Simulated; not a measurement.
# Ge3As4: results and run times by method

The system is a crystal of composition Ge3As4. A relaxation of cell and atoms at the r²SCAN+rVV10 level (7 atoms, 8×8×8 k mesh) took 2.9 min, on 4 threads of an Intel Xeon Platinum 8488C (Sapphire Rapids).

Starting cell: 7 atoms, space group R-3m, edges of 11.970 Å, angles of 18.2°, 20.79 Å³ per atom. Relaxation of cell and atoms, run with an electronic-structure code. Settings: plane waves to 500 eV with PAW; an 8×8×8 k mesh; no spin polarisation. r²SCAN+rVV10 took 2.9 min on 4 threads of an Intel Xeon Platinum 8488C (Sapphire Rapids). Result: relaxed volume 21.65 Å³/atom, no gap.

Starting cell: 7 atoms, space group R-3m, edges of 11.904 Å, angles of 18.4°, 20.90 Å³ per atom. Relaxation of cell and atoms, run with an electronic-structure code. Settings: plane waves to 420 eV with PAW; a 5×5×5 k mesh; no spin polarisation. PBE took 48 s on 1 thread of an AMD EPYC 9R45 (Zen 5). Result: relaxed volume 21.20 Å³/atom, no gap.

The r²SCAN+rVV10 run was launched with `dft run input.yaml --threads 4 --pin off --max-ram 4608MiB --backend cpu --events-out ev --progress --plain --runs-dir out`.

Times are wall-clock times, each measured once on a shared host, where other jobs can slow it. The times of the program are those of a development build of December 2026. The results hold for the settings shown, and need not be converged.
